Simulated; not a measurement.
# Timings for HgF2: PBE and r²SCAN

The system is a crystal of composition HgF2. A relaxation of cell and atoms at the r²SCAN+rVV10 level (6 atoms, 12×12×4 k mesh) took 84 s, on 2 threads of an AMD EPYC 7R13 (Zen 3). Every run below took under five minutes.

Starting cell: 6 atoms, space group P6_3/mmc, edges of 3.376, 3.376 and 9.612 Å, angles of 90°, 90° and 120°, 15.81 Å³ per atom. Relaxation of cell and atoms, computed with an electronic-structure code. Further output: fields on a grid. Settings: plane waves to 500 eV with PAW; a 12×12×4 k mesh; no spin polarisation. r²SCAN+rVV10 took 84 s on 2 threads of an AMD EPYC 7R13 (Zen 3). Result: relaxed volume 14.42 Å³/atom, gap 0.78 eV.

Starting cell: 6 atoms, space group P6_3/mmc, edges of 4.558, 4.558 and 5.628 Å, angles of 90°, 90° and 120°, 16.88 Å³ per atom. Relaxation of cell and atoms, run with an electronic-structure code. Settings: plane waves to 420 eV with PAW; a 3×3×2 k mesh; no spin polarisation. PBE took 10 s on 1 thread of an Intel Xeon Platinum 8488C (Sapphire Rapids). Result: relaxed volume 13.66 Å³/atom, gap 0.47 eV.

The r²SCAN+rVV10 run was launched with `dft run input.yaml --threads 2 --pin off --max-ram 29491MiB --backend cpu --events-out ev --progress --plain --runs-dir out`.

Times are wall-clock times, each measured once on a shared host, where other jobs can slow it. The times of the program are those of a development build of December 2026. Gaps are read on the k mesh, which can miss the band edges. The results hold for the settings shown, and need not be converged.
